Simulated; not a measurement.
How long does r²SCAN take for Ta4SeS?

The system is a crystal of composition Ta4SeS. A run at the r²SCAN level (6 atoms, 10×10×4 k mesh) took 3.9 min, on 1 thread of an Intel Xeon Platinum 8488C (Sapphire Rapids).

Cell: 6 atoms, space group P4mm, edges of 3.332, 3.332 and 9.278 Å, angles of 90°, 17.17 Å³ per atom. Single points with forces, stress, bands on a path, DOS, Bader charges and populations, computed with an electronic-structure code. Settings: a 10×10×4 k mesh; no spin polarisation. Each run used 1 thread of an Intel Xeon Platinum 8488C (Sapphire Rapids).

Method      Basis        Gap (eV)  Pressure (GPa)  Largest force (eV/Å)  Wall time  Notes
LDA         PAW, 420 eV  none      −4.8            0.347                 2.7 min    also fields on a grid
PBE-D3(BJ)  PAW, 420 eV  none      0.0             0.003                 2.7 min
r²SCAN      PAW, 500 eV  none      3.6             0.354                 3.9 min    also fields on a grid

No ratio to PBE-D3(BJ) is drawn for r²SCAN, since the runs differ in settings.

The r²SCAN run was launched with:
    dft run input.yaml --threads 1 --pin off --max-ram 2560MiB --backend cpu --events-out ev --progress --plain --runs-dir out

Each time is the wall time of a single run on a host shared with other jobs, which makes it rough. The program was a development build of December 2026, and later builds may differ in speed. The results hold for the settings shown, and need not be converged.
